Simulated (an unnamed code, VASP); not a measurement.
# How long does r²SCAN take for Pt22?

The system is an interface cell of composition Pt22. A relaxation of the atoms and part of the cell at the r²SCAN+rVV10 level (22 atoms, 10×4×4 k mesh) took 16 min in the unnamed code, on 4 threads of an Intel Xeon 6975P-C (Granite Rapids).

Starting cell: 22 atoms, edges of 2.775, 8.326 and 16.180 Å, angles of 90°. Relaxation of the atoms and part of the cell, computed with the unnamed code. Settings: plane waves to 500 eV with PAW (an earlier set); a 10×4×4 k mesh; no spin polarisation. r²SCAN+rVV10 took 16 min on 4 threads of an Intel Xeon 6975P-C (Granite Rapids). Result: no gap.

Another structure of this composition: 22 atoms, edges of 2.770, 8.311 and 15.223 Å, angles of 90°. Single point with forces and stress, computed with VASP 6.6.1. Settings: plane waves to 400 eV with PAW (Pt); a 12×4×4 k mesh; no spin polarisation; PBEsol. Result: no gap, largest force 0.006 eV/Å.

The r²SCAN+rVV10 run was launched with `dft run input.yaml --threads 4 --pin off --max-ram 12288MiB --backend cpu --events-out ev --progress --plain --runs-dir out`.

Times are wall-clock times, each measured once on a shared host, where other jobs can slow it. The unnamed code was a development build of December 2026, and later builds may differ in speed. Results belong to these settings; their convergence is not shown here.
